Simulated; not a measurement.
# Timings for CH3OSbSi: r²SCAN and PBE0

CH3OSbSi has 7 atoms, and is taken here as neutral and with spin multiplicity 3, which need not be its ground state. A run at the PBE0/def2-TZVPD level (203 basis functions) finished in 47 s, on 1 thread of an Arm Neoverse V1. Every run below took under a minute.

Neighbour distances include: Si–Sb 2.76 Å, Sb–O 2.04 Å, C–Sb 1.99 Å, Si–O 1.69 Å. Single point, run with an electronic-structure code. Settings: def2-TZVPD (203 functions); unrestricted; core potential. PBE0 took 47 s on 1 thread of an Arm Neoverse V1. Result: energy −644.63751 hartree.

Another geometry was used too. Neighbour distances include: Si–Sb 2.82 Å, Sb–O 2.06 Å, C–Sb 1.99 Å, Si–O 1.64 Å. Single point, computed with an electronic-structure code. Settings: def2-SVP (87 functions); unrestricted; no search from other starts; core potential. r²SCAN-D4 took 6.0 s on 1 thread of an Arm Neoverse V1. Result: energy −644.62980 hartree.

The PBE0/def2-TZVPD run was launched with `dft run input.yaml --threads 1 --pin off --max-ram 2610MiB --events-out events.jsonl --progress --plain --runs-dir runs`.

Each time is the wall time of a single run on a host shared with other jobs, which makes it rough. The program was a development build of December 2026, and later builds may differ in speed. Unless noted, its times include a search for a lower state from other starts. The results hold for the settings shown, and need not be converged.
